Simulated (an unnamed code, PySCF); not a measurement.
# How long does PBE0 take for C5H9F2?

C5H9F2 (SMILES CC[C+](CF)CF) has 16 atoms, and is taken here with a charge of +1 and with spin multiplicity 1. A TDDFT calculation at the PBE0/def2-SVPD level (218 basis functions) finished in 36 s in PySCF, on 1 thread of an Arm Neoverse V1.

Neighbour distances: C–F 1.35 Å, C–C 1.45 to 1.56 Å, C–H 1.09 to 1.11 Å. Single points, run with the unnamed code. Each run used 4 threads of an Arm Neoverse V1.

| Method | Basis | Energy (hartree) | Notes |
| --- | --- | --- | --- |
| r²SCAN-D4 | def2-SVP (143 functions) | −394.79746 | no search from other starts |
| HF | STO-3G (44 functions) | −388.07925 |  |

Another geometry was used too. Neighbour distances: C–F 1.35 Å, C–C 1.44 to 1.51 Å, C–H 1.09 to 1.11 Å. TDDFT calculation with polarisability, computed with PySCF 2.14.0 (with in-house routines). Settings: def2-SVPD (218 functions); density fitting. PBE0 (6 singlets and 2 triplets) took 36 s on 1 thread of an Arm Neoverse V1. Result: lowest singlet excitation 4.77 eV, HOMO–LUMO gap 6.21 eV.

The r²SCAN-D4/def2-SVP run was launched with `dft run input.yaml --threads 4 --pin off --max-ram 7830MiB --events-out events.jsonl --progress --plain --runs-dir runs`.

Times are wall-clock times, each measured once on a host shared with other jobs, which makes it rough. Results belong to these settings; their convergence is not shown here.
